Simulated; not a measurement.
# Timings for C6H3ClO2: HF and r²SCAN

C6H3ClO2 (SMILES Clc1cc2occc2o1) has 12 atoms, and is taken here as neutral and with spin multiplicity 1. A run at the r²SCAN-D4/def2-SVP level (145 basis functions) needed 1.7 s, on 4 threads of an Arm Neoverse V2. Every run below took under ten seconds.

Neighbour distances: C–Cl 1.70 Å, C–O 1.34 to 1.36 Å, C–C 1.37 to 1.41 Å, C–H 1.07 Å. Single points, computed with an electronic-structure code. Each run used 4 threads of an Arm Neoverse V2.
- r²SCAN-D4 (def2-SVP, 145 functions; no search from other starts): 1.7 s; energy −840.36889 hartree
- HF (STO-3G, 52 functions): 0.18 s; energy −828.38441 hartree

No ratio is drawn from the two times, since the runs differ in settings.

The r²SCAN-D4/def2-SVP run was launched with `dft run input.yaml --threads 4 --pin off --max-ram 7830MiB --events-out events.jsonl --progress --plain --runs-dir runs`.

Times are wall-clock times, each measured once on a host shared with other jobs, which makes it rough. The program was a development build of December 2026, and later builds may differ in speed. Unless noted, its times include a search for a lower state from other starts. Results belong to these settings; their convergence is not shown here.
